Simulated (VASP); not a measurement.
# What PBE and r²SCAN cost for LiTbSe2

The system is a crystal of composition LiTbSe2. A run at the r²SCAN+U level (4 atoms, 5×5×4 k mesh) needed 82 min in VASP, with 1 MPI rank on an AMD EPYC (Zen 5).

Cell: 4 atoms, space group P4/mmm, edges of 4.102, 4.102 and 5.595 Å, angles of 90°, 23.54 Å³ per atom. Single points with forces, stress and populations, computed with VASP 6.6.1. Settings: a 5×5×4 k mesh; spin-polarised.

| Method | Basis | Gap (eV) | Pressure (GPa) | Net moment (μB) | Wall time | Hardware | Notes |
| --- | --- | --- | --- | --- | --- | --- | --- |
| PBE+U | PAW (Li_sv, Se, Tb), 750 eV | 0.13 | 0.3 | 6.00 | 29 min | 1 MPI rank, AMD EPYC 9R14 (Zen 4) | U = 2 eV on Tb |
| PBEsol+U | PAW (Li_sv, Se, Tb), 750 eV | – | −3.2 | 6.60 | 32 min | 1 MPI rank, AMD EPYC (Zen 5) | U = 2 eV on Tb; total moment held; also fields on a grid |
| r²SCAN+U | PAW (Li_sv, Se, Tb), 830 eV | none | −0.3 | 6.00 | 82 min | 1 MPI rank, AMD EPYC (Zen 5) | U = 1 eV on Tb |

No ratio to PBE+U is drawn for r²SCAN+U, since the runs differ in hardware and settings. The time of r²SCAN+U includes a first step with PBE, which took 30 min. A busy host probably lengthened the run of PBE+U.

Each step of the r²SCAN+U run was launched with `mpirun -np 1 vasp_std > vasp.out`.

Times are wall-clock times, each measured once on a shared host, where other jobs can slow it. Gaps are read on the k mesh, which can miss the band edges. Some runs may not have reached the lowest state. Results belong to these settings; their convergence is not shown here.
